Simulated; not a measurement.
# Timings for Cu4Te2: PBE, PBE-QIDH and more

Cu4Te2 has 6 atoms, and is taken here with a charge of −1 and with spin multiplicity 2. A run at the PBE-QIDH/def2-SVP level (176 basis functions) finished in 25 s, on 4 threads of an Arm Neoverse V2, building on an earlier run. Every run below took under a minute.

Neighbour distances: Cu–Te 2.47 to 2.79 Å, Cu–Cu 2.40 to 2.46 Å. Single points, computed with an electronic-structure code. Settings: def2-SVP (176 functions); unrestricted; no search from other starts; core potential. Each one ran with 4 threads of an Arm Neoverse V2.
- PBE-D4 (started from an earlier run): 10 s; energy −7096.48305 hartree
- PBE0-D4: 21 s; energy −7096.52120 hartree
- PBE-QIDH (44 frozen orbitals; started from an earlier run): 25 s; energy −7094.64749 hartree

No ratio to PBE-D4 is drawn for PBE0-D4 or PBE-QIDH, because of different settings or a start from an earlier run. The highest filled level lies above zero in at least one run, where the extra charge is then held only by the finite basis.

The PBE-QIDH run was launched with `dft run in.yaml --threads 4 --pin off --events-out ev --progress --plain --max-ram 4787MiB`.

Each time is the wall time of a single run on a host shared with other jobs, which makes it rough. The program was a development build of December 2026, and later builds may differ in speed. Results belong to these settings; their convergence is not shown here.
